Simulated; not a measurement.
How long does PBE0 take for GaN2H6OCl?

GaN2H6OCl has 11 atoms, and is taken here as neutral and with spin multiplicity 1. A geometry optimisation at the PBE0/def2-SVP level (122 basis functions) finished in 34 s, on 4 threads of an Intel Xeon Platinum 8259CL (Cascade Lake).

Neighbour distances at the start: Ga–Cl 2.16 Å, Ga–N 1.81 to 1.90 Å, O–H 0.97 to 0.99 Å, N–H 1.01 to 1.02 Å. No bond of normal length joins GaN2H4Cl and H2O, which come within 2.26 Å. Geometry optimisation, computed with an electronic-structure code. Settings: def2-SVP (122 functions). PBE0 took 34 s on 4 threads of an Intel Xeon Platinum 8259CL (Cascade Lake). Result: energy −2572.36704 hartree, dipole 2.72 D.

Neighbour distances at the start: Ga–Cl 2.24 Å, Ga–N 1.85 to 1.86 Å, O–H 0.98 to 0.99 Å, N–H 1.02 to 1.03 Å. No bond of normal length joins GaN2H4Cl and H2O, which come within 2.57 Å. Geometry optimisation, run with an electronic-structure code. Settings: def2-mTZVP (138 functions). BLYP took 44 s on 4 threads of an Arm Neoverse V2. Result: energy −2573.59050 hartree, dipole 2.12 D.

The PBE0/def2-SVP run was launched with:
    dft run input.yaml --threads 4 --pin off --max-ram 5120MiB --backend cpu --events-out ev --progress --plain --runs-dir out

Each time is the wall time of a single run on a shared host, where other jobs can slow it. The program was a development build of December 2026, and later builds may differ in speed. Unless noted, its times include a search for a lower state from other starts. The results hold for the settings shown, and need not be converged.
